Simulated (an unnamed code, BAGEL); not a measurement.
# CH5FSSi: results and run times by method

CH5FSSi has 9 atoms, and is taken here with a charge of +1 and with spin multiplicity 2. A run at the PBE0/def2-TZVPD level (211 basis functions) needed 7.2 s in the unnamed code, on 2 threads of an Intel Xeon 6975P-C (Granite Rapids). Every run below took under ten seconds.

Neighbour distances include: Si–S 2.15 Å, Si–F 1.63 Å, Si–C 1.86 Å, S–H 1.35 Å. Single point, run with the unnamed code. Settings: def2-TZVPD (211 functions); unrestricted. PBE0 took 7.2 s on 2 threads of an Intel Xeon 6975P-C (Granite Rapids). Result: energy −828.05807 hartree.

Another geometry was used too. Neighbour distances include: Si–S 2.12 Å, Si–F 1.60 Å, Si–C 1.85 Å, S–H 1.34 Å. Single point, computed with BAGEL 1.2.2. Settings: 6-31G* (74 functions); unrestricted; density fitting with qzvpp-jkfit. HF took 3.6 s on 1 thread of an Arm Neoverse V1. Result: energy −826.40874 hartree.

The PBE0/def2-TZVPD run was launched with `dft run input.yaml --threads 2 --pin off --max-ram 4350MiB --events-out events.jsonl --progress --plain --runs-dir runs`.

Times are wall-clock times, each measured once on a host shared with other jobs, which makes it rough. The unnamed code was a development build of December 2026, and later builds may differ in speed. Unless noted, its times include a search for a lower state from other starts. The results hold for the settings shown, and need not be converged.
